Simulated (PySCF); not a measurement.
# Timings for C5H8O: CAM-B3LYP and PBE0

C5H8O (SMILES C#CC(C)CO) has 14 atoms, and is taken here as neutral and with spin multiplicity 1. An NMR calculation at the PBE0/pcSseg-1 level (142 basis functions) needed 13 s in PySCF, on 1 thread of an Arm Neoverse V1.

Neighbour distances: C–O 1.40 Å, C–C 1.20 to 1.54 Å, O–H 0.97 Å, C–H 1.05 to 1.10 Å. TDDFT calculation with polarisability, computed with PySCF 2.14.0 (with in-house routines). Settings: def2-SVPD (187 functions); density fitting. CAM-B3LYP (6 singlets) took 23 s on 1 thread of an Arm Neoverse V1. Result: lowest singlet excitation 6.69 eV, HOMO–LUMO gap 10.43 eV.

The geometry is the same as above. NMR calculation with field gradients, run with PySCF 2.14.0 (with in-house routines). Settings: pcSseg-1 (142 functions); density fitting. PBE0 took 13 s on 1 thread of an Arm Neoverse V1. Result: mean C shielding 128.1 ppm, mean H shielding 29.67 ppm, HOMO–LUMO gap 8.62 eV.

Each time is the wall time of a single run on a shared host, where other jobs can slow it. The results hold for the settings shown, and need not be converged.
